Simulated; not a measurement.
What PBE and B3LYP cost for AlSiH3SO

AlSiH3SO has 7 atoms, and is taken here as neutral and with spin multiplicity 1. A run at the B3LYP-D4/def2-TZVPP level (199 basis functions) needed 3.3 s, on 2 threads of an Arm Neoverse V2. Every run below took under a minute.

Neighbour distances include: Si–S 2.13 Å, Si–O 1.60 Å, Al–O 1.74 Å, S–H 1.34 Å. Single points, computed with an electronic-structure code. Settings: def2-TZVPP (199 functions). Each one ran with 2 threads of an Arm Neoverse V2.

Method     Energy (hartree)  HOMO–LUMO gap (eV)  Wall time
PBE-D4     −1006.70200       –                   4.1 s
r²SCAN-D4  −1007.11088       –                   10 s
B3LYP-D4   −1007.29895       –                   3.3 s
PBE0-D4    −1006.76554       1.61                3.7 s
ωB97M-V    −1007.12101       –                   11 s

With matching settings and hardware, r²SCAN-D4 took about 2.4 times as long as PBE-D4, and ωB97M-V about 2.6 times.

The B3LYP-D4 run was launched with:
    dft run in.yaml --threads 2 --pin off --events-out ev --progress --plain --max-ram 4352MiB

Each time is the wall time of a single run on a host shared with other jobs, which makes it rough. The program was a development build of December 2026, and later builds may differ in speed. Unless noted, its times include a search for a lower state from other starts. The results hold for the settings shown, and need not be converged.
